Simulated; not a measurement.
# Timings for CH4Al2Si: HF and r²SCAN

CH4Al2Si has 8 atoms, and is taken here as neutral and with spin multiplicity 1. A run at the r²SCAN-D4/def2-SVP level (88 basis functions) needed 1.4 s, on 1 thread of an Intel Xeon 6975P-C (Granite Rapids).

Neighbour distances include: Al–Si 2.57 Å, Al–Al 2.58 Å, Si–C 1.77 Å, Al–C 1.98 Å. Single points, run with an electronic-structure code. Hardware for each run: 1 thread of an Intel Xeon 6975P-C (Granite Rapids).
- r²SCAN-D4 (def2-SVP, 88 functions; no search from other starts): 1.4 s; energy −814.37737 hartree, HOMO–LUMO gap 2.17 eV
- HF (STO-3G, 36 functions): 0.16 s; energy −803.13493 hartree

No ratio is drawn from the two times, since the runs differ in settings.

The r²SCAN-D4/def2-SVP run was launched with `dft run input.yaml --threads 1 --pin off --max-ram 2610MiB --events-out events.jsonl --progress --plain --runs-dir runs`.

Each time is the wall time of a single run on a shared host, where other jobs can slow it. The times of the program are those of a development build of December 2026. Unless noted, its times include a search for a lower state from other starts. Results belong to these settings; their convergence is not shown here.
